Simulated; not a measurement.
# What PBE and PBE0 cost for B4P4

B4P4 has 8 atoms, and is taken here as neutral and with spin multiplicity 3, which need not be its ground state. A run at the PBE0-D4/def2-TZVP level (272 basis functions) finished in 23 s, on 4 threads of an Arm Neoverse V1. Every run below took under a minute.

Neighbour distances: B–P 1.80 Å. Single points, computed with an electronic-structure code. Settings: def2-TZVP (272 functions); unrestricted; no search from other starts. Hardware for each run: 4 threads of an Arm Neoverse V1.

| Method | Energy (hartree) | Wall time | Notes |
| --- | --- | --- | --- |
| PBE-D4 | −1464.07201 | 8.0 s | started from an earlier run |
| r²SCAN-D4 | −1464.66799 | 19 s | started from an earlier run |
| PBE0-D4 | −1464.18096 | 23 s |  |

No ratio to PBE-D4 is drawn for r²SCAN-D4 or PBE0-D4, because of different settings or a start from an earlier run.

The PBE0-D4 run was launched with `dft run in.yaml --threads 4 --pin off --events-out ev --progress --plain --max-ram 4787MiB`.

Times are wall-clock times, each measured once on a host shared with other jobs, which makes it rough. The program was a development build of December 2026, and later builds may differ in speed. The results hold for the settings shown, and need not be converged.
